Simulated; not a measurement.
# What PBE and HSE06 cost for K2SiF6

The system is a crystal of composition K2SiF6. A run at the HSE06 level (9 atoms, 4×4×4 k mesh) took 73 s, on one NVIDIA H100 GPU and 2 threads of an AMD EPYC 7R13 (Zen 3). Every run below took under five minutes.

Cell: 9 atoms, space group Fm-3m, edges of 5.683 Å, angles of 60°, 14.42 Å³ per atom. Single points with forces, stress and bands on a path, computed with an electronic-structure code. Settings: no spin polarisation.

| Method | Basis | k mesh | Gap (eV) | Pressure (GPa) | Largest force (eV/Å) | Wall time | Hardware | Notes |
| --- | --- | --- | --- | --- | --- | --- | --- | --- |
| PBE | PAW, 420 eV | 6×6×6 | 7.67 | 4.0 | 0.473 | 6.3 s | 2 threads, AMD EPYC 7R13 (Zen 3) |  |
| r²SCAN | PAW, 500 eV | 6×6×6 | 8.60 | 0.0 | 0.002 | 6.7 s | 2 threads, AMD EPYC 7R13 (Zen 3) |  |
| HSE06 | PAW, 420 eV | 4×4×4 | 9.92 | 0.7 | 0.150 | 73 s | 1 × NVIDIA H100 + 2 threads, AMD EPYC 7R13 (Zen 3) | also fields on a grid |
| PBE0 | PAW, 420 eV | 4×4×4 | 10.70 | 0.7 | 0.150 | 81 s | 1 × NVIDIA H100 + 2 threads, AMD EPYC 7R13 (Zen 3) | also fields on a grid |

No ratio to PBE is drawn for r²SCAN, HSE06 or PBE0, since the runs differ in hardware or settings.

Starting cell: 9 atoms, space group Fm-3m, edges of 5.826 Å, angles of 60°, 15.54 Å³ per atom. Relaxations of cell and atoms, computed with an electronic-structure code. Settings: a 6×6×6 k mesh; no spin polarisation.

| Method | Basis | Relaxed volume (Å³/atom) | Gap (eV) | Wall time | Hardware |
| --- | --- | --- | --- | --- | --- |
| PBE | PAW, 420 eV | 15.77 | 7.19 | 9.1 s | 1 thread, AMD EPYC 9B45 (Zen 5) |
| r²SCAN | PAW, 500 eV | 14.39 | 8.61 | 2.0 min | 1 thread, Arm Neoverse N1 |

No cost ratio is given, since the runs differ in hardware and settings.

The r²SCAN (relaxation) run was launched with `dft run input.yaml --threads 1 --pin off --max-ram 2560MiB --backend cpu --events-out ev --progress --plain --runs-dir out`.

Each time is the wall time of a single run on a shared host, where other jobs can slow it. Other jobs may have used the GPU too. The program was a development build of December 2026, and later builds may differ in speed. Gaps are read on the k mesh, which can miss the band edges. The results hold for the settings shown, and need not be converged.
